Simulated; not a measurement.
# InSiH3OBrCl at 2 levels of theory: results, times and hardware

InSiH3OBrCl has 8 atoms, and is taken here as neutral and with spin multiplicity 1. A run at the r²SCAN-D4/def2-SVP level (123 basis functions) finished in 2.9 s, on 2 threads of an Intel Xeon Platinum 8259CL (Cascade Lake). Every run below took under ten seconds.

Neighbour distances include: In–Br 2.74 Å, In–Cl 3.00 Å, In–Si 3.15 Å, Si–O 1.63 Å. Single points, computed with an electronic-structure code. Each one ran with 2 threads of an Intel Xeon Platinum 8259CL (Cascade Lake).

| Method | Basis | Energy (hartree) | Wall time | Notes |
| --- | --- | --- | --- | --- |
| r²SCAN-D4 | def2-SVP (123 functions) | −3590.44355 | 2.9 s | no search from other starts; core potential |
| HF | STO-3G (71 functions) | −9043.28594 | 1.4 s |  |

No cost ratio is given, since the runs differ in settings.

The r²SCAN-D4/def2-SVP run was launched with `dft run input.yaml --threads 2 --pin off --max-ram 4350MiB --events-out events.jsonl --progress --plain --runs-dir runs`.

Each time is the wall time of a single run on a shared host, where other jobs can slow it. The times of the program are those of a development build of December 2026. Unless noted, its times include a search for a lower state from other starts. The results hold for the settings shown, and need not be converged.
